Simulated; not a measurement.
ZnSi2HO: results and run times by method

ZnSi2HO has 5 atoms, and is taken here with a charge of −1 and with spin multiplicity 1. A run at the r²SCAN-D4/def2-SVPD level (113 basis functions) finished in 2.6 s, on 2 threads of an Arm Neoverse V1. Every run below took under ten seconds.

Neighbour distances: Zn–Si 2.36 to 2.58 Å, Si–Si 2.19 Å, Si–O 1.54 Å. No bond of normal length joins ZnSi2O and H, which come within 2.07 Å. Single points, computed with an electronic-structure code. Each one ran with 2 threads of an Arm Neoverse V1.

Method     Basis                      Energy (hartree)  Wall time  Notes
r²SCAN-D4  def2-SVPD (113 functions)  −2433.60947       2.6 s      no search from other starts
HF         STO-3G (42 functions)      −2402.55293       2.3 s

No ratio is drawn from the two times, since the runs differ in settings.

The r²SCAN-D4/def2-SVPD run was launched with:
    dft run input.yaml --threads 2 --pin off --max-ram 4350MiB --events-out events.jsonl --progress --plain --runs-dir runs

Each time is the wall time of a single run on a host shared with other jobs, which makes it rough. The program was a development build of December 2026, and later builds may differ in speed. Unless noted, its times include a search for a lower state from other starts. The results hold for the settings shown, and need not be converged.
